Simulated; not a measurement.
# Timings for C4H12IN: PBE and PBE0

C4H12IN (SMILES C[N+](C)(C)C.[I-]) has 18 atoms, and is taken here as neutral and with spin multiplicity 3, which need not be its ground state. A run at the PBE0-D4/def2-TZVP level (277 basis functions) took 44 s, on 4 threads of an Arm Neoverse V1. Every run below took under a minute.

Neighbour distances: C–N 1.49 to 1.51 Å, C–H 1.11 to 1.12 Å. No bond of normal length joins C4H12N and I, which come within 2.65 Å. Single points, run with an electronic-structure code. Settings: def2-TZVP (277 functions); unrestricted; no search from other starts; core potential. Each one ran with 4 threads of an Arm Neoverse V1.

| Method | Energy (hartree) | Wall time | Notes |
| --- | --- | --- | --- |
| PBE-D4 | −511.70099 | 20 s | started from an earlier run |
| PBE0-D4 | −511.75143 | 44 s |  |

No ratio is drawn from the two times, since the runs differ in settings.

The PBE0-D4 run was launched with `dft run in.yaml --threads 4 --pin off --events-out ev --progress --plain --max-ram 4787MiB`.

Each time is the wall time of a single run on a host shared with other jobs, which makes it rough. The program was a development build of December 2026, and later builds may differ in speed. The results hold for the settings shown, and need not be converged.
